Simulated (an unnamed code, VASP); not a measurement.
# Timings for PtBi2: PBE, HSE06 and more

The system is a crystal of composition PtBi2. A run at the HSE06 level (6 atoms, 3×3×2 k mesh) took 65 s in the unnamed code, on 2 threads of an Intel Xeon Platinum 8375C (Ice Lake).

Starting cell: 3 atoms, space group C2/m, edges of 3.957, 3.957 and 5.927 Å, angles of 91.6°, 91.6° and 64°, 27.80 Å³ per atom. Relaxations of cell and atoms, computed with the unnamed code. Settings: plane waves to 420 eV with PAW; no spin polarisation.

| Method | k mesh | Relaxed volume (Å³/atom) | Gap (eV) | Wall time | Hardware |
| --- | --- | --- | --- | --- | --- |
| PBE | 14×14×8 | 28.27 | none | 11 min | 1 thread, Intel Xeon at 2.7 GHz |
| PBEsol | 12×12×8 | 26.24 | none | 8.4 min | 1 thread, Intel Xeon at 2.5 GHz (Skylake/Cascade Lake) |

No ratio is drawn from the two times, since the runs differ in hardware and settings.

The cell is the same as at the start above. Single point with forces, stress and fields on a grid, run with VASP 6.6.1. Settings: plane waves to 520 eV with PAW (Bi_d, Pt); a 6×6×4 k mesh; no spin polarisation. r²SCAN result: no gap, pressure −2.1 GPa, largest force 0.207 eV/Å.

Another cell: 6 atoms, space group C2/m, edges of 4.284, 6.768 and 5.710 Å, angles of 78.1°, 90° and 108.4°, 25.54 Å³ per atom. Single point with forces, stress, DOS, Bader charges, populations and fields on a grid, computed with the unnamed code. Settings: plane waves to 420 eV with PAW; a 3×3×2 k mesh; no spin polarisation. HSE06 took 65 s on 2 threads of an Intel Xeon Platinum 8375C (Ice Lake). Result: no gap, pressure −0.5 GPa, largest force 0.530 eV/Å.

The forces show that the atoms are well away from equilibrium.

The HSE06 run was launched with `dft run input.yaml --threads 2 --pin off --max-ram 5120MiB --backend cpu --events-out ev --progress --plain --runs-dir out`.

Each time is the wall time of a single run on a host shared with other jobs, which makes it rough. The times of the unnamed code are those of a development build of December 2026. The 3×3×2 mesh is coarse, and a denser one would cost more. Results belong to these settings; their convergence is not shown here.
